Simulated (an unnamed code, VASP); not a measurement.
What r²SCAN cost for CoGe2

The system is a crystal of composition CoGe2. A relaxation of cell and atoms at the r²SCAN level (6 atoms, 8×8×8 k mesh) needed 79 s in the unnamed code, on 1 thread of an Intel Xeon Platinum 8259CL (Cascade Lake).

Starting cell: 6 atoms, space group Fd-3m, edges of 5.123 Å, angles of 60°, 15.85 Å³ per atom. Relaxation of cell and atoms, run with the unnamed code. Settings: plane waves to 500 eV with PAW; an 8×8×8 k mesh; no spin polarisation. r²SCAN took 79 s on 1 thread of an Intel Xeon Platinum 8259CL (Cascade Lake). Result: relaxed volume 15.88 Å³/atom, no gap.

Starting cell: 6 atoms, space group Fd-3m, edges of 5.249 Å, angles of 60°, 17.04 Å³ per atom. Relaxation of cell and atoms, computed with VASP 6.6.1. Further output: populations. Settings: plane waves to 600 eV with PAW (Co, Ge_d); a 10×10×10 k mesh; spin-polarised; PBE-D4. Result: relaxed volume 16.61 Å³/atom, no gap, net moment 2.90 μB.

The r²SCAN run was launched with:
    dft run input.yaml --threads 1 --pin off --max-ram 2560MiB --backend cpu --events-out ev --progress --plain --runs-dir out

Times are wall-clock times, each measured once on a shared host, where other jobs can slow it. The unnamed code was a development build of December 2026, and later builds may differ in speed. Results belong to these settings; their convergence is not shown here.
